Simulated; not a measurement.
# The cost of calculations on C5H2ClNO

C5H2ClNO (SMILES N#Cc1ccoc1Cl) has 10 atoms, and is taken here as neutral and with spin multiplicity 1. A run at the CCSD(T)/def2-SVP level (126 basis functions) took 1.7 min, on 2 threads of an AMD EPYC (Zen 3). Every run below took under five minutes.

Neighbour distances include: C–Cl 1.70 Å, C–O 1.35 to 1.37 Å, C–N 1.17 Å, C–C 1.37 to 1.45 Å. Single points, run with an electronic-structure code. Each run used 2 threads of an AMD EPYC (Zen 3).
- PBE0 (def2-SVPD, 186 functions; also forces): 25 s; energy −780.98319 hartree, HOMO–LUMO gap 5.91 eV, dipole 4.25 D
- MP2 (def2-TZVPP, 287 functions; 12 frozen orbitals): 47 s; energy −780.77207 hartree, correlation energy −1.37924 hartree
- CCSD(T) (def2-SVP, 126 functions; 12 frozen orbitals): 1.7 min; energy −780.05388 hartree, correlation energy −1.18713 hartree

No ratio to PBE0/def2-SVPD is drawn for MP2/def2-TZVPP or CCSD(T)/def2-SVP, since the runs differ in settings.

Another geometry was used too. Neighbour distances include: C–Cl 1.69 Å, C–O 1.34 to 1.35 Å, C–N 1.15 Å, C–C 1.36 to 1.43 Å. Single point, run with an electronic-structure code. Settings: def2-SVP (126 functions); no search from other starts. r²SCAN-D4 took 8.7 s on 2 threads of an AMD EPYC (Zen 3). Result: energy −781.27301 hartree, HOMO–LUMO gap 4.51 eV.

The CCSD(T)/def2-SVP run was launched with `dft run input.yaml --threads 2 --pin off --max-ram 5220MiB --events-out events.jsonl --progress --plain --runs-dir runs`.

Times are wall-clock times, each measured once on a shared host, where other jobs can slow it. The times of the program are those of a development build of December 2026. Unless noted, its times include a search for a lower state from other starts. Results belong to these settings; their convergence is not shown here.
